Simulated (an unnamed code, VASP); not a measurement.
# The cost of calculations on RbLi3S2

The system is a crystal of composition RbLi3S2. A relaxation of cell and atoms at the r²SCAN+rVV10 level (6 atoms, 6×6×6 k mesh) finished in 1.7 min in the unnamed code, on 2 threads of an AMD EPYC 7R13 (Zen 3).

Starting cell: 6 atoms, space group Imm2, edges of 5.704 Å, angles of 116.1°, 99.8° and 112.9°, 23.29 Å³ per atom. Relaxation of cell and atoms, run with the unnamed code. Settings: plane waves to 500 eV with PAW; a 6×6×6 k mesh; no spin polarisation. r²SCAN+rVV10 took 1.7 min on 2 threads of an AMD EPYC 7R13 (Zen 3). Result: relaxed volume 24.28 Å³/atom, gap 1.90 eV.

The cell is the same as at the start above. Single point with forces, stress and fields on a grid, computed with VASP 6.6.1. Settings: plane waves to 750 eV with PAW (Li_sv, Rb_sv, S); a 6×6×6 k mesh; no spin polarisation; PBEsol. Result: gap 1.33 eV, pressure 0.0 GPa, largest force 0.018 eV/Å.

The r²SCAN+rVV10 run was launched with `dft run input.yaml --threads 2 --pin off --max-ram 18432MiB --backend cpu --events-out ev --progress --plain --runs-dir out`.

Times are wall-clock times, each measured once on a host shared with other jobs, which makes it rough. The times of the unnamed code are those of a development build of December 2026. Gaps are read on the k mesh, which can miss the band edges. The results hold for the settings shown, and need not be converged.
